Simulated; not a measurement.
NaSi18N24 at 2 levels of theory: results, times and hardware

The system is a supercell of composition NaSi18N24. A run at the HSE06 level (43 atoms, 1×1×1 shifted k mesh) finished in 77 s, on 7 threads of an Arm Neoverse V2.

Cell: 43 atoms, edges of 7.625, 7.625 and 8.731 Å, angles of 90°, 90° and 120°, 10.22 Å³ per atom. Single points with forces, populations and analysis of states, run with an electronic-structure code. Settings: a 1×1×1 shifted k mesh; spin-polarised; symmetry off. Each run used 7 threads of an Arm Neoverse V2.

Method  Basis        Gap (eV)  Largest force (eV/Å)  Net moment (μB)  Wall time
r²SCAN  PAW, 500 eV  1.46      0.459                 1.00             25 s
HSE06   PAW, 420 eV  1.93      0.422                 1.00             77 s

No cost ratio is given, since the runs differ in settings.

The HSE06 run was launched with:
    dft run in.yaml --threads 7 --pin off --max-ram 13300MiB --runs-dir r --events-out ev --progress --plain

Each time is the wall time of a single run on a host shared with other jobs, which makes it rough. The times of the program are those of a development build of December 2026. With spin, its times can include a search for a lower state. Gaps lie between the cell's highest filled and lowest empty level on the k mesh. The 1×1×1 mesh is coarse, and a denser one would cost more. Results belong to these settings; their convergence is not shown here.
